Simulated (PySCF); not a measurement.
# What ωB97X and PBE0 cost for C2H2F3NO

C2H2F3NO (SMILES N=C(O)C(F)(F)F) has 9 atoms, and is taken here as neutral and with spin multiplicity 1. An NMR calculation at the PBE0/pcSseg-1 level (129 basis functions) finished in 9.0 s in PySCF, on 1 thread of an Arm Neoverse V1. Every run below took under a minute.

Neighbour distances include: C–F 1.33 Å, C–O 1.33 Å, C–N 1.26 Å, C–C 1.53 Å. NMR calculation, computed with PySCF 2.14.0 (with in-house routines). Settings: pcSseg-1 (129 functions); density fitting. PBE0 took 9.0 s on 1 thread of an Arm Neoverse V1. Result: mean C shielding 43.1 ppm, mean H shielding 24.30 ppm, HOMO–LUMO gap 8.39 eV.

The geometry is the same as above. Single point, computed with PySCF 2.14.0 (with in-house routines). Settings: def2-TZVP (229 functions); density fitting; continuum solvent, N,N-dimethylformamide. ωB97X-D3(BJ) took 11 s on 1 thread of an Arm Neoverse V1. Result: energy −507.22383 hartree, HOMO–LUMO gap 13.13 eV, dipole 1.01 D.

Times are wall-clock times, each measured once on a host shared with other jobs, which makes it rough. Results belong to these settings; their convergence is not shown here.
